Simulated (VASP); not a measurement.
# How long does r²SCAN take for ScB2?

The system is a sheet of composition ScB2. A run at the r²SCAN level (3 atoms, 14×14×1 k mesh) finished in 8.7 min in VASP, with 1 MPI rank on an Intel Xeon. Every run below took under ten minutes.

Cell: 3 atoms, edges of 3.357, 3.357 and 28.080 Å, angles of 90°. Single points with forces and stress, run with VASP 6.6.1. Settings: a 14×14×1 k mesh; no spin polarisation. Each run used 1 MPI rank on an Intel Xeon.

| Method | Basis | Gap (eV) | Largest force (eV/Å) | Wall time |
| --- | --- | --- | --- | --- |
| PBE | PAW (B, Sc_sv), 420 eV | none | 0.048 | 2.8 min |
| r²SCAN | PAW (B, Sc_sv), 460 eV | none | 0.270 | 8.7 min |

No ratio is drawn from the two times, since the runs differ in settings. The time of r²SCAN includes a first step with PBE, which took 2.8 min.

Each step of the r²SCAN run was launched with `mpirun -np 1 vasp_std > vasp.out`.

Each time is the wall time of a single run on a host shared with other jobs, which makes it rough. Results belong to these settings; their convergence is not shown here.
